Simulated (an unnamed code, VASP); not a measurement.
AuBF4: results and run times by method

The system is a crystal of composition AuBF4. A relaxation of cell and atoms at the r²SCAN+rVV10 level (6 atoms, 8×8×4 k mesh) finished in 3.4 min in the unnamed code, on 2 threads of an Arm Neoverse V2.

Starting cell: 6 atoms, space group C2/m, edges of 5.913, 5.913 and 6.386 Å, angles of 121.8°, 121.8° and 28.9°, 15.07 Å³ per atom. Relaxation of cell and atoms, computed with the unnamed code. Settings: plane waves to 500 eV with PAW; an 8×8×4 k mesh; no spin polarisation. r²SCAN+rVV10 took 3.4 min on 2 threads of an Arm Neoverse V2. Result: relaxed volume 12.53 Å³/atom, gap 1.40 eV.

The cell is the same as at the start above. Single point with forces and stress, run with VASP 6.6.1. Settings: plane waves to 600 eV with PAW (Au, B, F); an 8×8×4 k mesh; no spin polarisation; PBEsol. Result: gap 1.24 eV, pressure 0.2 GPa, largest force 0.302 eV/Å.

The r²SCAN+rVV10 run was launched with:
    dft run input.yaml --threads 2 --pin off --max-ram 2211MiB --backend cpu --events-out ev --progress --plain --runs-dir out

Times are wall-clock times, each measured once on a host shared with other jobs, which makes it rough. The times of the unnamed code are those of a development build of December 2026. Gaps are read on the k mesh, which can miss the band edges. The results hold for the settings shown, and need not be converged.
